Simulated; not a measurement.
What PBE and CCSD(T) cost for C3H13HfNSi

C3H13HfNSi has 19 atoms, and is taken here as neutral and with spin multiplicity 1. A run at the CCSD(T)/def2-SVP level (171 basis functions) took 70 s, on 4 threads of an Arm Neoverse V2, building on an earlier run. Every run below took under five minutes.

Neighbour distances include: Hf–Si 3.33 Å, Hf–N 2.05 Å, Hf–C 2.22 Å, Si–N 1.76 Å. Single points, run with an electronic-structure code. Settings: no search from other starts; core potential; started from an earlier run. Each one ran with 4 threads of an Arm Neoverse V2.

Method     Basis                      Energy (hartree)  Correlation energy (hartree)  HOMO–LUMO gap (eV)  Dipole (D)  Wall time  Notes
PBE-D4     def2-TZVP (279 functions)  −514.16870        –                             4.41                –           3.3 s
r²SCAN-D4  def2-TZVP (279 functions)  −514.43023        –                             4.99                1.25        8.5 s      also forces
HSE06-D4   def2-TZVP (279 functions)  −514.17301        –                             5.92                –           5.5 s
LC-ωPBE    def2-TZVP (279 functions)  −514.35877        –                             11.78               –           4.5 s
PBE0-D4    def2-TZVP (279 functions)  −514.19275        –                             6.70                –           5.5 s
MP2        def2-TZVP (279 functions)  −513.31746        −1.15008                      –                   –           4.8 s      9 frozen orbitals
RPA@PBE    def2-TZVP (279 functions)  −514.00089        −1.91612                      –                   –           11 s       9 frozen orbitals
CCSD(T)    def2-SVP (171 functions)   −512.90846        −1.05807                      –                   –           70 s       9 frozen orbitals

No ratio to PBE-D4/def2-TZVP is drawn for the higher levels, because of different settings or a start from an earlier run.

The CCSD(T)/def2-SVP run was launched with:
    dft run in.yaml --threads 4 --pin off --events-out ev --progress --plain --max-ram 4787MiB

Each time is the wall time of a single run on a host shared with other jobs, which makes it rough. The program was a development build of December 2026, and later builds may differ in speed. The results hold for the settings shown, and need not be converged.
